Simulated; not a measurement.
# The cost of calculations on C3H5BrCl2

C3H5BrCl2 (SMILES CC(Cl)(Br)CCl) has 11 atoms, and is taken here as neutral and with spin multiplicity 1. A run at the CCSD(T)/def2-SVP level (135 basis functions) finished in 24 s, on 4 threads of an Arm Neoverse V1. Every run below took under a minute.

Neighbour distances: C–Br 2.00 Å, C–Cl 1.80 Å, C–C 1.52 to 1.53 Å, C–H 1.10 Å. Single points, run with an electronic-structure code. Each one ran with 4 threads of an Arm Neoverse V1.
- MP2 (def2-TZVPP, 295 functions; 22 frozen orbitals): 8.7 s; energy −3609.17252 hartree, correlation energy −1.18041 hartree
- CCSD(T) (def2-SVP, 135 functions; 22 frozen orbitals): 24 s; energy −3608.24236 hartree, correlation energy −1.01276 hartree

No ratio is drawn from the two times, since the runs differ in settings.

Another geometry was used too. Neighbour distances: C–Br 1.97 Å, C–Cl 1.78 to 1.80 Å, C–C 1.51 to 1.52 Å, C–H 1.09 Å. Single point, computed with an electronic-structure code. Settings: def2-SVP (135 functions); no search from other starts. r²SCAN-D4 took 2.2 s on 4 threads of an Arm Neoverse V1. Result: energy −3611.06703 hartree.

The CCSD(T)/def2-SVP run was launched with `dft run input.yaml --threads 4 --pin off --max-ram 7830MiB --events-out events.jsonl --progress --plain --runs-dir runs`.

Times are wall-clock times, each measured once on a shared host, where other jobs can slow it. The program was a development build of December 2026, and later builds may differ in speed. Unless noted, its times include a search for a lower state from other starts. The results hold for the settings shown, and need not be converged.
